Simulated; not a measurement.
# Timings for Al4Bi3As: PBE and r²SCAN

The system is a crystal of composition Al4Bi3As. A run at the r²SCAN level (8 atoms, 6×4×4 k mesh) finished in 32 s, on 2 threads of an Arm Neoverse V2.

Cell: 8 atoms, space group Amm2, edges of 4.377, 7.585 and 7.585 Å, angles of 70.6°, 90° and 90°, 29.68 Å³ per atom. Single points with forces, stress and bands on a path, computed with an electronic-structure code. Settings: a 6×4×4 k mesh; no spin polarisation. Hardware for each run: 2 threads of an Arm Neoverse V2.
- PBE (plane waves to 420 eV with PAW): 13 s; no gap, pressure 1.5 GPa, largest force 0.048 eV/Å
- r²SCAN (plane waves to 500 eV with PAW): 32 s; gap 0.03 eV, pressure 0.0 GPa, largest force 0.001 eV/Å

No cost ratio is given, since the runs differ in settings.

The r²SCAN run was launched with `dft run input.yaml --threads 2 --pin off --max-ram 3686MiB --backend cpu --events-out ev --progress --plain --runs-dir out`.

Times are wall-clock times, each measured once on a shared host, where other jobs can slow it. The times of the program are those of a development build of December 2026. Gaps are read on the k mesh, which can miss the band edges. Results belong to these settings; their convergence is not shown here.
